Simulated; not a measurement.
# What PBE and B2PLYP cost for C3HF5O2

C3HF5O2 has 11 atoms, and is taken here with a charge of +1 and with spin multiplicity 2. A run at the B2PLYP/def2-TZVPP level needed 49 s, on 4 threads of an Intel Xeon at 2.5 GHz (Skylake/Cascade Lake). Every run below took under a minute.

Neighbour distances: C–F 1.29 to 1.31 Å, C–O 1.19 to 1.27 Å, C–C 1.60 to 1.72 Å, O–H 0.98 Å. Single points, run with an electronic-structure code. Settings: def2-TZVPP; unrestricted. Each run used 4 threads of an Intel Xeon at 2.5 GHz (Skylake/Cascade Lake).

| Method | Energy (hartree) | Wall time | Notes |
| --- | --- | --- | --- |
| LDA | −759.31340 | 11 s |  |
| PBE-D4 | −763.79891 | 15 s |  |
| r²SCAN-D4 | −764.20743 | 26 s |  |
| B3LYP-D4 | −764.52553 | 28 s |  |
| PBE0-D4 | −763.77270 | 28 s |  |
| ωB97M-V | −764.33887 | 57 s |  |
| B2PLYP | −764.06418 | 49 s | 10 frozen orbitals |

No ratio to PBE-D4 is drawn for the higher levels, because of searches for a lower state.

The B2PLYP run was launched with `dft run input.yaml --threads 4 --pin off --max-ram 10240MiB --backend cpu --events-out ev --progress --plain --runs-dir out`.

Times are wall-clock times, each measured once on a host shared with other jobs, which makes it rough. The times of the program are those of a development build of December 2026. Unless noted, its times include a search for a lower state from other starts. The results hold for the settings shown, and need not be converged.
